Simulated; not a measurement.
# The cost of calculations on MgCd7Te8

The system is a periodic cell of composition MgCd7Te8. A run at the r²SCAN level (64 atoms, 1×1×1 shifted k mesh) needed 23 s, on one NVIDIA H100 GPU and 11 threads of an AMD EPYC 7R13 (Zen 3). Every run below took under a minute.

Cell: 64 atoms, edges of 12.964 Å, angles of 90°, 34.04 Å³ per atom. Single point with forces, populations and analysis of states, computed with an electronic-structure code. Settings: plane waves to 500 eV with PAW; a 1×1×1 shifted k mesh; no spin polarisation; symmetry off. r²SCAN took 23 s on one NVIDIA H100 GPU and 11 threads of an AMD EPYC 7R13 (Zen 3). Result: gap 2.35 eV, largest force 0.132 eV/Å.

Starting cell: 64 atoms, space group P1, edges of 12.966 Å, angles of 90°, 34.06 Å³ per atom. Relaxation of the atoms and part of the cell, computed with an electronic-structure code. Further output: populations. Settings: plane waves to 420 eV with PAW; a 1×1×1 shifted k mesh; no spin polarisation; symmetry off. PBEsol took 23 s on one NVIDIA H100 GPU and 11 threads of an AMD EPYC 7R13 (Zen 3). Result: relaxed volume 34.04 Å³/atom, gap 1.82 eV.

The r²SCAN run was launched with `dft run in.yaml --threads 11 --pin off --max-ram 161500MiB --runs-dir r --events-out ev --progress --plain --backend cuda --devices 0, --max-vram 75GiB`.

Times are wall-clock times, each measured once on a shared host, where other jobs can slow it. Other jobs may have used the GPU too. The times of the program are those of a development build of December 2026. Gaps are read on the k mesh, which can miss the band edges. Results belong to these settings; their convergence is not shown here.
